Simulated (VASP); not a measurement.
# Ta4W4N4 at 2 levels of theory: results, times and hardware

The system is an interface cell of composition Ta4W4N4. A run at the r²SCAN+rVV10 level (12 atoms, 8×8×1 k mesh) took 51 min in VASP, with 1 MPI rank on an AMD EPYC (Zen 5).

Cell: 12 atoms, edges of 3.102, 3.102 and 25.806 Å, angles of 90°. Single point with forces, stress and fields on a grid, run with VASP 6.6.1. Settings: plane waves to 580 eV with PAW (N, Ta_pv, W_sv); an 8×8×1 k mesh; no spin polarisation. r²SCAN+rVV10 took 51 min with 1 MPI rank on an AMD EPYC (Zen 5). Result: no gap, largest force 0.335 eV/Å.

The time of r²SCAN+rVV10 includes a first step with PBE, which took 14 min.

Another structure of this composition: 12 atoms, edges of 3.100, 3.100 and 25.800 Å, angles of 90°. Single point with forces and stress, run with VASP 6.6.1. Settings: plane waves to 520 eV with PAW (N, Ta_pv, W_sv); a 12×12×1 k mesh; no spin polarisation. PBE-D3(BJ) took 22 min with 1 MPI rank on an AMD EPYC (Zen 5). Result: no gap, largest force 0.799 eV/Å.

The forces show that the atoms are well away from equilibrium.

Each step of the r²SCAN+rVV10 run was launched with `mpirun -np 1 vasp_std > vasp.out`.

Each time is the wall time of a single run on a shared host, where other jobs can slow it. The results hold for the settings shown, and need not be converged.
